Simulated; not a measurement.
# Timings for CHGe: PBE, CCSDT(Q) and more

CHGe has 3 atoms, and is taken here with a charge of +1 and with spin multiplicity 5, which need not be its ground state. A run at the CCSDT(Q)/cc-pVDZ level (46 basis functions) needed 8.5 s, on 1 thread of an Arm Neoverse V2. Every run below took under ten seconds.

Neighbour distances: Ge–C 1.99 Å, C–H 1.10 Å. Single points, computed with an electronic-structure code. Settings: cc-pVDZ (46 functions); unrestricted. Hardware for each run: 1 thread of an Arm Neoverse V2.

| Method | Energy (hartree) | Correlation energy (hartree) | Wall time | Notes |
| --- | --- | --- | --- | --- |
| PBE | −2114.73848 | – | 2.0 s |  |
| r²SCAN | −2115.07666 | – | 6.0 s |  |
| HF | −2113.32000 | – | 0.81 s |  |
| HSE06 | −2114.79729 | – | 3.3 s |  |
| PBE0 | −2114.79836 | – | 1.6 s |  |
| ωB97M-V | −2114.97304 | – | 8.5 s |  |
| B2PLYP | −2114.65024 | – | 1.7 s | 15 frozen orbitals |
| RPA@PBE | −2113.54013 | −0.24799 | 3.9 s | 15 frozen orbitals |
| CCSD(T) | −2113.46328 | −0.14327 | 2.6 s | 15 frozen orbitals |
| CCSDT(Q) | −2113.46473 | −0.14473 | 8.5 s | 15 frozen orbitals |

No ratio to PBE is drawn for the higher levels, because of searches for a lower state. CCSDT(Q) lies 1.45 millihartree below CCSD(T).

The CCSDT(Q) run was launched with `dft run in.yaml --threads 1 --pin off --events-out ev --progress --plain --max-ram 2393MiB`.

Each time is the wall time of a single run on a host shared with other jobs, which makes it rough. The program was a development build of December 2026, and later builds may differ in speed. Unless noted, its times include a search for a lower state from other starts. Results belong to these settings; their convergence is not shown here.
